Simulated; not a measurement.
CH2I at 18 levels of theory: results, times and hardware

CH2I has 4 atoms, and is taken here with a charge of +1 and with spin multiplicity 1. A geometry optimisation at the MP2/def2-TZVPP level (109 basis functions) needed 24 s, on 2 threads of an AMD EPYC 7R13 (Zen 3).

Neighbour distances: C–I 2.03 Å, C–H 1.08 Å. Single points, computed with an electronic-structure code. Settings: STO-3G (34 functions). Hardware for each run: 1 thread of an Arm Neoverse V2.

Method    Energy (hartree)  Correlation energy (hartree)  Wall time  Notes
PBE       −6890.66380       –                             1.2 s
revPBE    −6890.98530       –                             1.2 s
r²SCAN    −6891.50974       –                             3.9 s
HF        −6888.94230       –                             0.26 s
B3LYP     −6891.34900       –                             1.3 s
PBE0      −6891.01638       –                             1.3 s
ωB97M-V   −6891.44911       –                             15 s
B2PLYP    −6890.78868       –                             1.8 s      19 frozen orbitals
MP2       −6889.02799       −0.08568                      0.32 s     19 frozen orbitals
RPA@PBE   −6889.10847       −0.17854                      1.7 s      19 frozen orbitals
CCSD(T)   −6889.05980       −0.11749                      0.34 s     19 frozen orbitals
CCSDT     −6889.05979       −0.11748                      0.52 s     19 frozen orbitals
CCSDT(Q)  −6889.05977       −0.11747                      0.56 s     19 frozen orbitals
CCSDTQ    −6889.05980       −0.11750                      11 s       19 frozen orbitals
full CI   −6889.05986       –                             5.7 s      19 frozen orbitals

With matching settings and hardware, B2PLYP took about 1.4 times as long as PBE, RPA@PBE about 1.3 times and full CI about 4.6 times. No ratio to PBE is drawn for some of the others, because of different settings or a very short run.

Neighbour distances at the start: C–I 1.93 Å, C–H 1.09 Å. Geometry optimisations, computed with an electronic-structure code. Settings: def2-TZVPP (109 functions); core potential. Hardware for each run: 2 threads of an AMD EPYC 7R13 (Zen 3).

Method     Energy (hartree)  Correlation energy (hartree)  Wall time  Notes
PBE-D4     −336.59663        –                             9.5 s
r²SCAN-D4  −336.74667        –                             10 s
B3LYP-D4   −336.75884        –                             14 s
B2PLYP     −336.45621        –                             44 s       5 frozen orbitals
MP2        −335.99995        −0.64711                      24 s       5 frozen orbitals

No ratio to PBE-D4 is drawn for the higher levels, because of different settings or possibly different numbers of steps.

The MP2/def2-TZVPP run was launched with:
    dft run input.yaml --threads 2 --pin off --max-ram 5120MiB --backend cpu --events-out ev --progress --plain --runs-dir out

Each time is the wall time of a single run on a host shared with other jobs, which makes it rough. The program was a development build of December 2026, and later builds may differ in speed. Unless noted, its times include a search for a lower state from other starts. Results belong to these settings; their convergence is not shown here.
